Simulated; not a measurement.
# Timings for CH8B2Sn: HF and r²SCAN

CH8B2Sn (SMILES B[CH](B)[SnH3]) has 12 atoms, and is taken here as neutral and with spin multiplicity 1. A run at the r²SCAN-D4/def2-SVP level (108 basis functions) finished in 2.1 s, on 2 threads of an Arm Neoverse V1. Every run below took under ten seconds.

Neighbour distances include: Sn–C 2.19 Å, B–C 1.55 Å, Sn–H 1.67 to 1.68 Å, C–H 1.09 Å. Single points, computed with an electronic-structure code. Each run used 2 threads of an Arm Neoverse V1.
- r²SCAN-D4 (def2-SVP, 108 functions; no search from other starts; core potential): 2.1 s; energy −306.78506 hartree
- HF (STO-3G, 50 functions): 0.44 s; energy −6054.10992 hartree

No cost ratio is given, since the runs differ in settings.

The r²SCAN-D4/def2-SVP run was launched with `dft run input.yaml --threads 2 --pin off --max-ram 4350MiB --events-out events.jsonl --progress --plain --runs-dir runs`.

Each time is the wall time of a single run on a host shared with other jobs, which makes it rough. The program was a development build of December 2026, and later builds may differ in speed. Unless noted, its times include a search for a lower state from other starts. The results hold for the settings shown, and need not be converged.
